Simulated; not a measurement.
# How long does CCSD(T) take for CH2AlNaS?

CH2AlNaS has 6 atoms, and is taken here as neutral and with spin multiplicity 1. A run at the CCSD(T)/def2-TZVPP level (175 basis functions) took 48 s, on 2 threads of an Arm Neoverse V2.

Neighbour distances include: Al–S 2.64 Å, Na–S 3.24 Å, Na–Al 3.08 Å, C–S 1.81 Å. Single points, computed with an electronic-structure code. Settings: def2-TZVPP (175 functions). Hardware for each run: 2 threads of an Arm Neoverse V2.

| Method | Energy (hartree) | Correlation energy (hartree) | HOMO–LUMO gap (eV) | Wall time | Notes |
| --- | --- | --- | --- | --- | --- |
| PBE-D4 | −841.75420 | – | – | 2.8 s |  |
| r²SCAN-D4 | −842.11007 | – | – | 6.5 s |  |
| B3LYP-D4 | −842.28059 | – | – | 4.0 s |  |
| PBE0-D4 | −841.82094 | – | 3.13 | 3.9 s |  |
| ωB97M-V | −842.14883 | – | – | 13 s |  |
| CCSD(T) | −840.96884 | −0.65611 | – | 48 s | 12 frozen orbitals |

At the same numerical settings on the same kind of machine, r²SCAN-D4 took about 2.3 times as long as PBE-D4, ωB97M-V about 4.5 times and CCSD(T) about 17 times.

The CCSD(T) run was launched with `dft run in.yaml --threads 2 --pin off --events-out ev --progress --plain --max-ram 4352MiB`.

Times are wall-clock times, each measured once on a host shared with other jobs, which makes it rough. The times of the program are those of a development build of December 2026. Unless noted, its times include a search for a lower state from other starts. Results belong to these settings; their convergence is not shown here.
